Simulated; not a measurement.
# How long does full CI take for NaBe?

NaBe has 2 atoms, and is taken here with a charge of −1 and with spin multiplicity 1. A run at the full CI/aug-cc-pVTZ level (96 basis functions) took 3.6 min, on 1 thread of an AMD EPYC 7B13 (Zen 3).

Neighbour distances: Na–Be 2.82 Å. Single points, run with an electronic-structure code. Each run used 1 thread of an AMD EPYC 7B13 (Zen 3).

| Method | Basis | Energy (hartree) | Correlation energy (hartree) | Wall time | Notes |
| --- | --- | --- | --- | --- | --- |
| PBE | aug-cc-pVTZ (96 functions) | −176.83197 | – | 39 s | unrestricted |
| revPBE | aug-cc-pVTZ (96 functions) | −176.93989 | – | 41 s | unrestricted |
| r²SCAN | aug-cc-pVTZ (96 functions) | −176.93288 | – | 1.7 min | unrestricted |
| HF | aug-cc-pVTZ (96 functions) | −176.43471 | – | 5.5 s | unrestricted |
| B3LYP | aug-cc-pVTZ (96 functions) | −177.00134 | – | 32 s | unrestricted |
| PBE0 | aug-cc-pVTZ (96 functions) | −176.84959 | – | 23 s | unrestricted |
| ωB97M-V | aug-cc-pVTZ (96 functions) | −176.94743 | – | 26 s | unrestricted |
| PBE-QIDH | aug-cc-pVTZ (96 functions) | −176.74309 | – | 17 s | 6 frozen orbitals; unrestricted |
| MP2 | def2-mTZVP (25 functions) | −176.53650 | −0.13003 | 0.30 s | no frozen orbitals; also forces |
| RPA@PBE | aug-cc-pVTZ (96 functions) | −176.55913 | −0.15056 | 80 s | 6 frozen orbitals; unrestricted |
| CCSD(T) | aug-cc-pVTZ (96 functions) | −176.50135 | −0.08396 | 3.9 s | 6 frozen orbitals |
| CCSDT(Q) | aug-cc-pVTZ (96 functions) | −176.50274 | −0.08534 | 32 s | 6 frozen orbitals |
| full CI | aug-cc-pVTZ (96 functions) | −176.50277 | – | 3.6 min | 6 frozen orbitals |

On like hardware and at like settings, CCSDT(Q)/aug-cc-pVTZ took about 8.0 times as long as CCSD(T)/aug-cc-pVTZ, and full CI/aug-cc-pVTZ about 55 times. The highest filled level lies above zero in at least one run, where the extra charge is then held only by the finite basis. ⟨S²⟩ of the unrestricted determinant reaches 0.90, against 0.00 for a pure spin state. CCSDT(Q)/aug-cc-pVTZ lies 1.39 millihartree below CCSD(T)/aug-cc-pVTZ. The T1 diagnostic reaches 0.077, so coupled cluster is less dependable here than usual.

The full CI/aug-cc-pVTZ run was launched with `dft run in.yaml --threads 1 --pin off --events-out ev --progress --plain --max-ram 2393MiB`.

Times are wall-clock times, each measured once on a shared host, where other jobs can slow it. The program was a development build of December 2026, and later builds may differ in speed. Unless noted, its times include a search for a lower state from other starts. The results hold for the settings shown, and need not be converged.
